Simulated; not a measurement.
# Bi2O3 at 7 levels of theory: results, times and hardware

The system is a periodic cell of composition Bi2O3. A run at the G₀W₀@HSE06 level (5 atoms, 4×4×2 k mesh) finished in 43 s, on one NVIDIA H100 GPU and 2 threads of an AMD EPYC 7R13 (Zen 3). Every run below took under five minutes.

Cell: 5 atoms, space group P1, edges of 3.741, 3.988 and 7.287 Å, angles of 105.9°, 90.2° and 116.4°, 18.54 Å³ per atom. Single points, computed with an electronic-structure code. Settings: no spin polarisation.

| Method | Basis | k mesh | Gap (eV) | Pressure (GPa) | Largest force (eV/Å) | Wall time | Hardware | Notes |
| --- | --- | --- | --- | --- | --- | --- | --- | --- |
| PBE | PAW, 420 eV | 8×8×4 | 1.15 | −0.2 | 0.138 | 32 s | 1 thread, Intel Xeon at 2.3 GHz | also forces, stress and bands on a path |
| r²SCAN | PAW, 500 eV | 8×8×4 | 1.35 | −3.5 | 0.433 | 73 s | 1 thread, Intel Xeon at 2.3 GHz | also forces, stress, bands on a path and band characters |
| HSE06 | PAW, 420 eV | 6×6×4 | 1.96 | −4.2 | 0.641 | 70 s | 1 × NVIDIA H100 + 2 threads, AMD EPYC 7R13 (Zen 3) | also forces, stress and bands on a path |
| PBE0 | PAW, 420 eV | 6×6×4 | 2.63 | −4.2 | 0.644 | 75 s | 1 × NVIDIA H100 + 2 threads, AMD EPYC 7R13 (Zen 3) | also forces, stress and bands on a path |
| G₀W₀@HSE06 | PAW, 420 eV | 4×4×2 | 2.00 | – | – | 43 s | 1 × NVIDIA H100 + 2 threads, AMD EPYC 7R13 (Zen 3) | 210 empty bands; screening to 100 eV; contour deformation |
| G₀W₀@PBEsol | PAW, 420 eV | 4×4×2 | 1.89 | – | – | 22 s | 1 × NVIDIA H100 + 2 threads, AMD EPYC 7R13 (Zen 3) | 466 empty bands; screening to 170 eV; contour deformation |

No ratio to PBE is drawn for the higher levels, since the runs differ in hardware or settings. The 2.00 eV of G₀W₀@HSE06 is a quasiparticle gap; its starting point has 2.17 eV.

Starting cell: 5 atoms, edges of 3.710, 4.039 and 7.315 Å, angles of 105.9°, 90.1° and 116.6°, 18.66 Å³ per atom. Relaxations of cell and atoms, computed with an electronic-structure code. Settings: an 8×6×4 k mesh; no spin polarisation. Each one ran with 4 threads of an Arm Neoverse V2.

| Method | Basis | Relaxed volume (Å³/atom) | Gap (eV) | Wall time |
| --- | --- | --- | --- | --- |
| PBEsol | PAW, 420 eV | 17.83 | 1.05 | 51 s |
| r²SCAN | PAW, 500 eV | 18.23 | 1.53 | 1.8 min |

No cost ratio is given, since the runs differ in settings.

The r²SCAN (relaxation) run was launched with `dft run input.yaml --threads 4 --pin off --max-ram 6451MiB --backend cpu --events-out ev --progress --plain --runs-dir out`.

Times are wall-clock times, each measured once on a host shared with other jobs, which makes it rough. Other jobs may have used the GPU too. The program was a development build of December 2026, and later builds may differ in speed. Gaps are read on the k mesh, which can miss the band edges. Results belong to these settings; their convergence is not shown here.
